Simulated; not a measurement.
# Timings for ZrSn31O64: PBE, HSE06 and more

The system is a supercell of composition ZrSn31O64 with a charge of −1 per cell. A run at the HSE06 level (96 atoms, 1×1×1 k mesh) took 64 s, on one NVIDIA H100 GPU and 4 threads of an AMD EPYC 7R13 (Zen 3), building on an earlier run. Every run below took under five minutes.

Cell: 96 atoms, edges of 11.626, 11.626 and 13.654 Å, angles of 54°, 54° and 71.9°, 12.58 Å³ per atom. Single points with forces, run with an electronic-structure code. Settings: spin-polarised; total moment held. Each one ran with one NVIDIA H100 GPU and 4 threads of an AMD EPYC 7R13 (Zen 3).

| Method | Basis | k mesh | Gap (eV) | Largest force (eV/Å) | Net moment (μB) | Wall time | Notes |
| --- | --- | --- | --- | --- | --- | --- | --- |
| PBE | PAW (an earlier set), 420 eV | 2×2×2 shifted | none | 0.053 | 1.00 | 37 s | started from an earlier run; also populations, field gradients and analysis of states |
| r²SCAN | PAW (an earlier set), 500 eV | 1×1×1 | 0.05 | 0.268 | 1.00 | 6.1 s |  |
| HSE06 | PAW (an earlier set), 420 eV | 1×1×1 | 0.23 | 0.277 | 1.00 | 64 s | started from an earlier run; also populations, field gradients and analysis of states |

No ratio to PBE is drawn for r²SCAN or HSE06, since the runs differ in settings. At one k point in this cell, the results of HSE06 may be off.

Each time is the wall time of a single run on a host shared with other jobs, which makes it rough. Other jobs may have used the GPU too. The program was a development build of December 2026, and later builds may differ in speed. With spin, its times can include a search for a lower state. Gaps lie between the cell's highest filled and lowest empty level on the k mesh. The results hold for the settings shown, and need not be converged.
